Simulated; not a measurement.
# How long does CCSDT(Q) take for BPH3?

BPH3 has 5 atoms, and is taken here with a charge of +1 and with spin multiplicity 1. A run at the CCSDT(Q)/cc-pVDZ level (47 basis functions) took 26 s, on 1 thread of an Intel Xeon at 2.5 GHz.

Neighbour distances: B–P 1.82 Å, P–H 1.41 to 1.42 Å, B–H 1.19 Å. Single points, computed with an electronic-structure code. Settings: cc-pVDZ (47 functions). Each run used 1 thread of an Intel Xeon at 2.5 GHz.

| Method | Energy (hartree) | Correlation energy (hartree) | HOMO–LUMO gap (eV) | Wall time | Notes |
| --- | --- | --- | --- | --- | --- |
| BLYP | −367.58714 | – | – | 1.2 s |  |
| PBE | −367.39581 | – | 2.05 | 1.6 s |  |
| r²SCAN | −367.55516 | – | – | 2.6 s |  |
| HF | −366.80127 | – | – | 4.9 s | unrestricted |
| B3LYP | −367.62861 | – | – | 2.0 s |  |
| PBE0 | −367.43326 | – | 4.06 | 1.6 s |  |
| ωB97M-V | −367.55803 | – | 8.29 | 5.0 s |  |
| B2PLYP | −367.43763 | – | – | 2.3 s | 6 frozen orbitals |
| MP2 | −367.71916 | −0.18267 | – | 1.4 s | 6 frozen orbitals; scalar-relativistic; also forces |
| RPA@PBE | −367.14734 | −0.36702 | – | 2.4 s | 6 frozen orbitals |
| CCSD(T) | −367.02914 | −0.22787 | – | 4.5 s | 6 frozen orbitals |
| BCCD(T) | −367.02910 | −0.22783 | – | 2.4 s | 6 frozen orbitals |
| CCSDT | −367.03047 | −0.22920 | – | 17 s | 6 frozen orbitals |
| CCSDT(Q) | −367.03100 | −0.22973 | – | 26 s | 6 frozen orbitals |

On like hardware and at like settings, B2PLYP took about 2.0 times as long as BLYP, RPA@PBE about 2.0 times and CCSDT(Q) about 22 times. No ratio to BLYP is drawn for some of the others, because of different settings or possibly different loads on the hosts. CCSDT(Q) lies 1.86 millihartree below CCSD(T). A busy host probably lengthened the runs of HF and CCSD(T).

The CCSDT(Q) run was launched with `dft run in.yaml --threads 1 --pin off --events-out ev --progress --plain --max-ram 2393MiB`.

Each time is the wall time of a single run on a host shared with other jobs, which makes it rough. The program was a development build of December 2026, and later builds may differ in speed. Unless noted, its times include a search for a lower state from other starts. The results hold for the settings shown, and need not be converged.
